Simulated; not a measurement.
# Pb8Se5S3 at 2 levels of theory: results, times and hardware

The system is a periodic cell of composition Pb8Se5S3. A run at the r²SCAN level (64 atoms, 1×1×1 shifted k mesh) took 12 s, on one NVIDIA H100 GPU and 4 threads of an AMD EPYC 7R13 (Zen 3). Every run below took under a minute.

Cell: 64 atoms, space group P1, edges of 12.052 Å, angles of 90°, 27.35 Å³ per atom. Single point with forces, populations and analysis of states, computed with an electronic-structure code. Settings: plane waves to 500 eV with PAW; a 1×1×1 shifted k mesh; no spin polarisation; symmetry off. r²SCAN took 12 s on one NVIDIA H100 GPU and 4 threads of an AMD EPYC 7R13 (Zen 3). Result: gap 1.63 eV, largest force 0.026 eV/Å.

Starting cell: 64 atoms, space group P1, edges of 12.048 Å, angles of 90°, 27.33 Å³ per atom. Relaxation of the atoms and part of the cell, run with an electronic-structure code. Further output: populations. Settings: plane waves to 420 eV with PAW; a 1×1×1 shifted k mesh; no spin polarisation; symmetry off. PBEsol took 8.5 s on one NVIDIA H100 GPU and 4 threads of an AMD EPYC 7R13 (Zen 3). Result: relaxed volume 27.35 Å³/atom, gap 1.38 eV.

The r²SCAN run was launched with `dft run in.yaml --threads 4 --pin off --max-ram 42750MiB --runs-dir r --events-out ev --progress --plain --backend cuda --devices 0, --max-vram 37GiB`.

Each time is the wall time of a single run on a shared host, where other jobs can slow it. Other jobs may have used the GPU too. The program was a development build of December 2026, and later builds may differ in speed. Gaps are read on the k mesh, which can miss the band edges. The results hold for the settings shown, and need not be converged.
